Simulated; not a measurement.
# RbTe: results and run times by method

The system is a crystal of composition RbTe. A relaxation of cell and atoms at the r²SCAN+rVV10 level (4 atoms, 6×6×4 k mesh) took 97 s, on 2 threads of an Intel Xeon Platinum 8488C (Sapphire Rapids). Every run below took under five minutes.

Starting cell: 4 atoms, space group Cmcm, edges of 6.455, 6.455 and 5.794 Å, angles of 90°, 90° and 129.9°, 46.31 Å³ per atom. Relaxation of cell and atoms, computed with an electronic-structure code. Settings: plane waves to 500 eV with PAW; a 6×6×4 k mesh; no spin polarisation. r²SCAN+rVV10 took 97 s on 2 threads of an Intel Xeon Platinum 8488C (Sapphire Rapids). Result: relaxed volume 46.71 Å³/atom, no gap.

Starting cell: 4 atoms, space group Cmcm, edges of 7.082, 7.082 and 5.161 Å, angles of 90°, 90° and 141.5°, 40.30 Å³ per atom. Relaxation of cell and atoms, run with an electronic-structure code. Settings: plane waves to 420 eV with PAW; a 6×6×4 k mesh; no spin polarisation. PBEsol took 55 s on 2 threads of an Intel Xeon Platinum 8488C (Sapphire Rapids). Result: relaxed volume 46.31 Å³/atom, no gap.

The r²SCAN+rVV10 run was launched with `dft run input.yaml --threads 2 --pin off --max-ram 2211MiB --backend cpu --events-out ev --progress --plain --runs-dir out`.

Times are wall-clock times, each measured once on a host shared with other jobs, which makes it rough. The times of the program are those of a development build of December 2026. The results hold for the settings shown, and need not be converged.
